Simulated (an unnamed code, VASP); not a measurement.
# How long does HSE06 take for AlBSb2?

The system is a crystal of composition AlBSb2. A run at the HSE06 level (8 atoms, 4×4×2 k mesh) took 90 s in the unnamed code, on 4 threads of an Arm Neoverse V2.

Cell: 8 atoms, space group P-4m2, edges of 4.011, 4.011 and 11.667 Å, angles of 90°, 23.47 Å³ per atom. Single points with forces, stress and bands on a path, run with the unnamed code. Settings: no spin polarisation. Hardware for each run: 4 threads of an Arm Neoverse V2.
- PBE (plane waves to 420 eV with PAW; 6×6×2 mesh): 13 s; gap 0.25 eV, pressure 1.2 GPa, largest force 0.112 eV/Å
- r²SCAN (plane waves to 500 eV with PAW; 6×6×2 mesh; also fields on a grid): 8.9 s; gap 0.41 eV, pressure 0.0 GPa, largest force 0.000 eV/Å
- HSE06 (plane waves to 420 eV with PAW; 4×4×2 mesh; also fields on a grid): 90 s; gap 0.78 eV, pressure −0.6 GPa, largest force 0.097 eV/Å
- PBE0 (plane waves to 420 eV with PAW; 4×4×2 mesh): 93 s; gap 1.44 eV, pressure −0.8 GPa, largest force 0.094 eV/Å

No ratio to PBE is drawn for r²SCAN, HSE06 or PBE0, since the runs differ in settings.

Starting cell: 4 atoms, space group P-4m2, edges of 4.028, 4.028 and 5.915 Å, angles of 90°, 23.99 Å³ per atom. Relaxation of cell and atoms, run with VASP 6.6.1. Settings: plane waves to 550 eV with PAW (Al, B, Sb); a 6×6×4 k mesh; no spin polarisation. r²SCAN result: relaxed volume 23.68 Å³/atom, gap 0.12 eV.

r²SCAN includes a first relaxation with PBE.

The HSE06 run was launched with `dft run input.yaml --threads 4 --pin off --max-ram 6451MiB --backend cpu --events-out ev --progress --plain --runs-dir out`.

Times are wall-clock times, each measured once on a host shared with other jobs, which makes it rough. The unnamed code was a development build of December 2026, and later builds may differ in speed. Gaps are read on the k mesh, which can miss the band edges. Results belong to these settings; their convergence is not shown here.
